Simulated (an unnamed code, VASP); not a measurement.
The cost of calculations on Li3Ti

The system is a crystal of composition Li3Ti. A relaxation of cell and atoms at the r²SCAN level (4 atoms, 12×12×12 k mesh) finished in 42 s in the unnamed code, on 1 thread of an Arm Neoverse V1.

Starting cell: 4 atoms, space group Fm-3m, edges of 4.798 Å, angles of 60°, 19.53 Å³ per atom. Relaxation of cell and atoms, run with the unnamed code. Further output: fields on a grid. Settings: plane waves to 500 eV with PAW; a 12×12×12 k mesh; no spin polarisation. r²SCAN took 42 s on 1 thread of an Arm Neoverse V1. Result: relaxed volume 17.54 Å³/atom, no gap.

Another cell: 4 atoms, space group Fm-3m, edges of 4.604 Å, angles of 60°, 17.25 Å³ per atom. Single point, computed with VASP 6.6.1. Settings: plane waves to 750 eV with PAW (Li_sv, Ti_sv); a 6×6×6 k mesh; no spin polarisation; PBE. Result: no gap, pressure 0.1 GPa.

The r²SCAN run was launched with:
    dft run input.yaml --threads 1 --pin off --max-ram 2560MiB --backend cpu --events-out ev --progress --plain --runs-dir out

Each time is the wall time of a single run on a host shared with other jobs, which makes it rough. The unnamed code was a development build of December 2026, and later builds may differ in speed. Results belong to these settings; their convergence is not shown here.
